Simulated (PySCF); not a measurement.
# What PBE0 and B3LYP cost for C5H7FO4

C5H7FO4 (SMILES COC(=O)C(F)=C(O)OC) has 17 atoms, and is taken here as neutral and with spin multiplicity 1. An NMR calculation at the B3LYP/pcSseg-1 level (205 basis functions) needed 22 s in PySCF, on 1 thread of an AMD EPYC 9R45 (Zen 5).

Neighbour distances include: C–F 1.34 Å, C–O 1.24 to 1.42 Å, C–C 1.38 to 1.43 Å, O–H 1.03 Å. NMR calculations, computed with PySCF 2.14.0 (with in-house routines). Settings: density fitting. Hardware for each run: 1 thread of an AMD EPYC 9R45 (Zen 5).
- B3LYP (pcSseg-1, 205 functions): 22 s; mean C shielding 63.6 ppm, mean H shielding 26.01 ppm, HOMO–LUMO gap 5.32 eV
- PBE0 (pcseg-1, 175 functions): 17 s; mean C shielding 80.4 ppm, mean H shielding 26.07 ppm, HOMO–LUMO gap 5.76 eV

No cost ratio is given, since the runs differ in settings.

Times are wall-clock times, each measured once on a shared host, where other jobs can slow it. The results hold for the settings shown, and need not be converged.
